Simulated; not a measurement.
# C2H2AlFMg at 2 levels of theory: results, times and hardware

C2H2AlFMg has 7 atoms, and is taken here as neutral and with spin multiplicity 1. A run at the r²SCAN-D4/def2-SVP level (88 basis functions) needed 7.5 s, on 1 thread of an AMD EPYC (Zen 3). Every run below took under ten seconds.

Neighbour distances include: Mg–Al 2.64 Å, Al–F 1.80 Å, Mg–F 1.96 Å, Al–C 2.08 Å. Single points, computed with an electronic-structure code. Each run used 1 thread of an AMD EPYC (Zen 3).
- r²SCAN-D4 (def2-SVP, 88 functions; no search from other starts): 7.5 s; energy −619.31318 hartree
- HF (STO-3G, 35 functions): 1.2 s; energy −610.06623 hartree

No cost ratio is given, since the runs differ in settings.

The r²SCAN-D4/def2-SVP run was launched with `dft run input.yaml --threads 1 --pin off --max-ram 2610MiB --events-out events.jsonl --progress --plain --runs-dir runs`.

Times are wall-clock times, each measured once on a shared host, where other jobs can slow it. The times of the program are those of a development build of December 2026. Unless noted, its times include a search for a lower state from other starts. Results belong to these settings; their convergence is not shown here.
